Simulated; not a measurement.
# CHBrO at 2 levels of theory: results, times and hardware

CHBrO (SMILES O=CBr) has 4 atoms, and is taken here as neutral and with spin multiplicity 3, which need not be its ground state. A run at the PBE0/def2-TZVPD level (143 basis functions) took 24 s, on 1 thread of an Intel Xeon at 2.5 GHz (Skylake/Cascade Lake). Every run below took under a minute.

Neighbour distances: C–Br 1.94 Å, C–O 1.18 Å, C–H 1.11 Å. Single point, run with an electronic-structure code. Settings: def2-TZVPD (143 functions); unrestricted. PBE0 took 24 s on 1 thread of an Intel Xeon at 2.5 GHz (Skylake/Cascade Lake). Result: energy −2687.54940 hartree.

Another geometry was used too. Neighbour distances: C–Br 1.93 Å, C–O 1.18 Å, C–H 1.09 Å. Single point, run with an electronic-structure code. Settings: def2-SVP (65 functions); unrestricted; no search from other starts. r²SCAN-D4 took 4.5 s on 1 thread of an Intel Xeon at 2.5 GHz (Skylake/Cascade Lake). Result: energy −2687.45632 hartree.

The PBE0/def2-TZVPD run was launched with `dft run input.yaml --threads 1 --pin off --max-ram 2610MiB --events-out events.jsonl --progress --plain --runs-dir runs`.

Each time is the wall time of a single run on a shared host, where other jobs can slow it. The program was a development build of December 2026, and later builds may differ in speed. Unless noted, its times include a search for a lower state from other starts. Results belong to these settings; their convergence is not shown here.
